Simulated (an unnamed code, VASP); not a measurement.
# What PBE and HSE06 cost for Si48C3H23OCl

The system is a slab of composition Si48C3H23OCl. A run at the HSE06-D3(BJ) level (76 atoms, 1×1×1 k mesh) needed 64 min in VASP, on one NVIDIA H100 GPU and 4 MPI ranks on an AMD EPYC 7R13 (Zen 3).

Cell: 76 atoms, edges of 10.862, 10.862 and 23.428 Å, angles of 90°. Single points with forces and stress, run with VASP 6.6.1. Settings: a 1×1×1 k mesh; no spin polarisation.

| Method | Basis | Largest force (eV/Å) | Wall time | Hardware | Notes |
| --- | --- | --- | --- | --- | --- |
| PBE-D4 | PAW (C, Cl, H, O, Si), 520 eV | 0.327 | 21 min | 1 MPI rank, Intel Xeon Platinum 8488C (Sapphire Rapids) |  |
| revPBE-D3(BJ) | PAW (C, Cl, H, O, Si), 520 eV | 0.398 | 21 min | 1 MPI rank, Intel Xeon Platinum 8488C (Sapphire Rapids) |  |
| r²SCAN | PAW (C, Cl, H, O, Si), 580 eV | 0.501 | 1.8 h | 1 MPI rank, AMD EPYC (Zen 5) |  |
| HSE06-D3(BJ) | PAW (C, Cl, H, O, Si), 520 eV | 0.531 | 64 min | 1 × NVIDIA H100 + 4 MPI ranks, AMD EPYC 7R13 (Zen 3) | PRECFOCK = Fast; also fields on a grid |

No ratio to PBE-D4 is drawn for r²SCAN or HSE06-D3(BJ), since the runs differ in hardware and settings. The times of r²SCAN and HSE06-D3(BJ) include a first step with PBE, which took 24 min and 5.9 min. A busy host probably lengthened the run of HSE06-D3(BJ).

The cell is the same as above. Single points with forces, computed with the unnamed code. Settings: a 1×1×1 k mesh; no spin polarisation. Hardware for each run: one NVIDIA H100 GPU and 4 threads of an AMD EPYC 7R13 (Zen 3).

| Method | Basis | Gap (eV) | Largest force (eV/Å) |
| --- | --- | --- | --- |
| PBE | PAW, 420 eV | 0.16 | 0.364 |
| r²SCAN | PAW, 500 eV | 0.23 | 0.479 |

Each step of the HSE06-D3(BJ) run was launched with `mpirun -np 4 vasp_gam > vasp.out`.

Times are wall-clock times, each measured once on a shared host, where other jobs can slow it. Other jobs may have used the GPU too. Gaps lie between the cell's highest filled and lowest empty level on the k mesh. The results hold for the settings shown, and need not be converged.
